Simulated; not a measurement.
# Li2F: results and run times by method

Li2F has 3 atoms, and is taken here as neutral and with spin multiplicity 4, which need not be its ground state. A run at the CCSD(T)/def2-TZVPP level (69 basis functions) needed 0.70 s, on 4 threads of an Arm Neoverse V2, building on an earlier run. Every run below took under ten seconds.

No bond of normal length joins Li, Li and F, which come within 3.57 Å. Single points, run with an electronic-structure code. Settings: unrestricted. Hardware for each run: 4 threads of an Arm Neoverse V2.

| Method | Basis | Energy (hartree) | Correlation energy (hartree) | Wall time | Notes |
| --- | --- | --- | --- | --- | --- |
| BLYP-D4 | def2-TZVP (59 functions) | −114.73769 | – | 0.50 s | no search from other starts; started from an earlier run |
| PBE-D4 | def2-TZVP (59 functions) | −114.60200 | – | 0.60 s | no search from other starts; started from an earlier run |
| r²SCAN-D4 | def2-TZVP (59 functions) | −114.69183 | – | 1.2 s | no search from other starts; started from an earlier run |
| HF | STO-3G (15 functions) | −112.61931 | – | 0.05 s | no search from other starts |
| B3LYP-D4 | def2-TZVP (59 functions) | −114.76496 | – | 0.50 s | no search from other starts; started from an earlier run |
| BHLYP-D4 | def2-TZVP (59 functions) | −114.71957 | – | 0.55 s | no search from other starts; started from an earlier run |
| PBE0-D4 | def2-TZVP (59 functions) | −114.61667 | – | 0.95 s | started from an earlier run |
| B2PLYP | def2-TZVP (59 functions) | −114.67290 | – | 0.60 s | 1 frozen orbital; no search from other starts; started from an earlier run |
| MP2 | def2-TZVP (59 functions) | −114.53261 | −0.26155 | 0.15 s | 1 frozen orbital; no search from other starts; started from an earlier run |
| RPA@PBE | def2-TZVP (59 functions) | −114.75836 | −0.50128 | 0.55 s | 1 frozen orbital; no search from other starts; started from an earlier run |
| CCSD(T) | def2-TZVPP (69 functions) | −114.56012 | −0.28856 | 0.70 s | 1 frozen orbital; no search from other starts; started from an earlier run |

No ratio to PBE-D4/def2-TZVP is drawn for the higher levels, because of different settings or a start from an earlier run.

The CCSD(T)/def2-TZVPP run was launched with `dft run in.yaml --threads 4 --pin off --events-out ev --progress --plain --max-ram 3916MiB`.

Each time is the wall time of a single run on a shared host, where other jobs can slow it. The times of the program are those of a development build of December 2026. Unless noted, its times include a search for a lower state from other starts. The results hold for the settings shown, and need not be converged.
